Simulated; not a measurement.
# What PBE and r²SCAN cost for Ca2Ir3Al9

The system is a periodic cell of composition Ca2Ir3Al9. A run at the r²SCAN level (28 atoms, 5×5×4 k mesh) finished in 3.8 min, on 2 threads of an Intel Xeon at 2.5 GHz (Skylake/Cascade Lake). Every run below took under five minutes.

Starting cell: 28 atoms, space group Cmcm, edges of 7.506, 7.506 and 9.617 Å, angles of 90°, 90° and 60.7°, 16.87 Å³ per atom. Relaxation of the atoms, run with an electronic-structure code. Further output: populations and field gradients. Settings: plane waves to 420 eV with PAW; a 5×5×4 k mesh; no spin polarisation. PBE took 3.6 min on 2 threads of an Intel Xeon at 2.5 GHz (Skylake/Cascade Lake). Result: no gap.

Cell: 28 atoms, space group Cmcm, edges of 7.506, 7.506 and 9.617 Å, angles of 90°, 90° and 60.7°, 16.87 Å³ per atom. Single point with forces, stress, populations and field gradients, run with an electronic-structure code. Settings: plane waves to 500 eV with PAW; a 5×5×4 k mesh; no spin polarisation. r²SCAN took 3.8 min on 2 threads of an Intel Xeon at 2.5 GHz (Skylake/Cascade Lake). Result: no gap, pressure −0.4 GPa, largest force 0.140 eV/Å.

The r²SCAN run was launched with `dft run input.yaml --threads 2 --pin off --max-ram 5120MiB --backend cpu --events-out ev --progress --plain --runs-dir out`.

Each time is the wall time of a single run on a host shared with other jobs, which makes it rough. The program was a development build of December 2026, and later builds may differ in speed. The results hold for the settings shown, and need not be converged.
